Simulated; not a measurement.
# The cost of calculations on N2H2

N2H2 has 4 atoms, and is taken here as neutral and with spin multiplicity 3, which need not be its ground state. A run at the CCSDT(Q)/cc-pVTZ level (88 basis functions) finished in 18 s, on one NVIDIA H100 GPU and 2 threads of an AMD EPYC 7R13 (Zen 3). Every run below took under a minute.

Neighbour distances: N–N 1.26 Å, N–H 1.01 Å. Single points, computed with an electronic-structure code. Settings: cc-pVTZ (88 functions); unrestricted.

| Method | Energy (hartree) | Correlation energy (hartree) | Wall time | Hardware | Notes |
| --- | --- | --- | --- | --- | --- |
| PBE | −110.49279 | – | 1.0 s | 1 × NVIDIA H100 + 2 threads, AMD EPYC 7R13 (Zen 3) |  |
| r²SCAN | −110.55934 | – | 1.3 s | 1 × NVIDIA H100 + 2 threads, AMD EPYC 7R13 (Zen 3) |  |
| HF | −109.98517 | – | 2.3 s | 1 thread, AMD EPYC 7R13 (Zen 3) |  |
| B3LYP | −110.61959 | – | 1.1 s | 1 × NVIDIA H100 + 2 threads, AMD EPYC 7R13 (Zen 3) |  |
| PBE0 | −110.49039 | – | 1.6 s | 1 × NVIDIA H100 + 2 threads, AMD EPYC 7R13 (Zen 3) |  |
| ωB97M-V | −110.57015 | – | 1.3 s | 1 × NVIDIA H100 + 2 threads, AMD EPYC 7R13 (Zen 3) |  |
| B2PLYP | −110.52945 | – | 1.2 s | 1 × NVIDIA H100 + 2 threads, AMD EPYC 7R13 (Zen 3) | 2 frozen orbitals |
| RPA@PBE | −110.58680 | −0.62321 | 1.2 s | 1 × NVIDIA H100 + 2 threads, AMD EPYC 7R13 (Zen 3) | 2 frozen orbitals |
| CCSD(T) | −110.39739 | −0.41222 | 2.1 s | 1 × NVIDIA H100 + 2 threads, AMD EPYC 7R13 (Zen 3) | 2 frozen orbitals |
| CCSDT(Q) | −110.39881 | −0.41363 | 18 s | 1 × NVIDIA H100 + 2 threads, AMD EPYC 7R13 (Zen 3) | 2 frozen orbitals |

No ratio to PBE is drawn for the higher levels, because of searches for a lower state. CCSDT(Q) lies 1.42 millihartree below CCSD(T). A busy host probably lengthened the run of HF.

Another geometry was used too. Neighbour distances: N–N 1.23 Å, N–H 1.03 Å. Single points, run with an electronic-structure code. Settings: cc-pVDZ (38 functions); unrestricted. Hardware for each run: 1 thread of an AMD EPYC 7B13 (Zen 3).

| Method | Energy (hartree) | Correlation energy (hartree) | Wall time | Notes |
| --- | --- | --- | --- | --- |
| PBE | −110.44092 | – | 0.51 s |  |
| MP2 | −110.24357 | −0.30664 | 0.39 s | 2 frozen orbitals; also forces |

No ratio is drawn from the two times, since the runs differ in settings.

The CCSDT(Q)/cc-pVTZ run was launched with `dft run in.yaml --threads 2 --pin off --events-out ev --progress --plain --max-ram 16896MiB --backend cuda --devices 0, --max-vram 18GiB`.

Times are wall-clock times, each measured once on a shared host, where other jobs can slow it. Other jobs may have used the GPU too. The program was a development build of December 2026, and later builds may differ in speed. Unless noted, its times include a search for a lower state from other starts. Results belong to these settings; their convergence is not shown here.
